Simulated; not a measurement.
# What LDA and CCSD(T) cost for CH4Cl3GeN

CH4Cl3GeN (SMILES C[NH][Ge]([Cl])([Cl])[Cl]) has 10 atoms, and is taken here as neutral and with spin multiplicity 1. A run at the CCSD(T)/def2-SVP level (134 basis functions) took 38 s, on 4 threads of an Intel Xeon at 2.5 GHz. Every run below took under a minute.

Neighbour distances include: Ge–Cl 2.12 to 2.14 Å, Ge–N 1.80 Å, C–N 1.45 Å, N–H 1.01 Å. Single points, run with an electronic-structure code. Hardware for each run: 4 threads of an Intel Xeon at 2.5 GHz.

| Method | Basis | Energy (hartree) | Correlation energy (hartree) | HOMO–LUMO gap (eV) | Dipole (D) | Wall time | Notes |
| --- | --- | --- | --- | --- | --- | --- | --- |
| LDA | def2-TZVPP (292 functions) | −3544.66215 | – | 3.91 | – | 11 s |  |
| revPBE-D4 | def2-TZVPP (292 functions) | −3552.67967 | – | 4.13 | – | 12 s |  |
| B97M-V | def2-TZVPP (292 functions) | −3552.34662 | – | 4.83 | – | 32 s |  |
| r²SCAN-D4 | def2-TZVPP (292 functions) | −3552.94988 | – | 4.63 | 2.65 | 22 s | also forces |
| CAM-B3LYP-D4 | def2-TZVPP (292 functions) | −3553.22269 | – | 8.95 | – | 27 s |  |
| HSE06-D4 | def2-TZVPP (292 functions) | −3552.25578 | – | 5.72 | – | 27 s |  |
| PBE0-D4 | def2-TZVPP (292 functions) | −3552.28369 | – | 6.49 | – | 26 s |  |
| B2PLYP | def2-TZVPP (292 functions) | −3552.26202 | – | – | – | 33 s | 26 frozen orbitals |
| MP2 | def2-TZVPP (292 functions) | −3549.93975 | −1.19569 | – | – | 25 s | 26 frozen orbitals |
| RPA@PBE | def2-TZVPP (292 functions) | −3550.56935 | −1.91147 | – | – | 30 s | 26 frozen orbitals |
| CCSD(T) | def2-SVP (134 functions) | −3548.89571 | −1.00315 | – | – | 38 s | 26 frozen orbitals |

At the same numerical settings on the same kind of machine, B2PLYP/def2-TZVPP took about as long as B97M-V/def2-TZVPP, MP2/def2-TZVPP about 0.78 times as long and RPA@PBE/def2-TZVPP about as long. A ratio under one can come from fewer iterations or a quieter host. No ratio to B97M-V/def2-TZVPP is drawn for CCSD(T)/def2-SVP, since the runs differ in settings.

The CCSD(T)/def2-SVP run was launched with `dft run in.yaml --threads 4 --pin off --events-out ev --progress --plain --max-ram 11315MiB`.

Times are wall-clock times, each measured once on a host shared with other jobs, which makes it rough. The program was a development build of December 2026, and later builds may differ in speed. Unless noted, its times include a search for a lower state from other starts. Results belong to these settings; their convergence is not shown here.
